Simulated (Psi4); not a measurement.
# The cost of calculations on C2H2ClO

C2H2ClO has 6 atoms, and is taken here with a charge of −1 and with spin multiplicity 1. A run at the CCSD(T)/cc-pVDZ level (70 basis functions) finished in 17 s in Psi4, on 1 thread of an AMD EPYC 7B13 (Zen 3). Every run below took under a minute.

Neighbour distances: C–O 1.20 Å, C–C 1.33 Å, C–H 1.07 to 1.09 Å. No bond of normal length joins C2H2O and Cl, which come within 2.55 Å. Single point, computed with Psi4 1.11. Settings: cc-pVDZ (70 functions). CCSD(T) (8 frozen orbitals) took 17 s on 1 thread of an AMD EPYC 7B13 (Zen 3). Result: energy −611.91528 hartree, correlation energy −0.63107 hartree.

Another geometry was used too. Neighbour distances: C–O 1.23 Å, C–C 1.35 Å, C–H 1.08 to 1.10 Å. No bond of normal length joins C2H2O and Cl, which come within 2.47 Å. Single point, run with Psi4 1.11. Settings: cc-pVTZ (152 functions); density fitting; density fitting for correlation. MP2 (8 frozen orbitals) took 4.2 s on 1 thread of an Intel Xeon Platinum 8488C (Sapphire Rapids). Result: energy −612.09673 hartree, correlation energy −0.76034 hartree.

The CCSD(T)/cc-pVDZ run was launched with `psi4 -i c2h2clo.inp -o c2h2clo.out -n 1`.

Each time is the wall time of a single run on a host shared with other jobs, which makes it rough. Results belong to these settings; their convergence is not shown here.
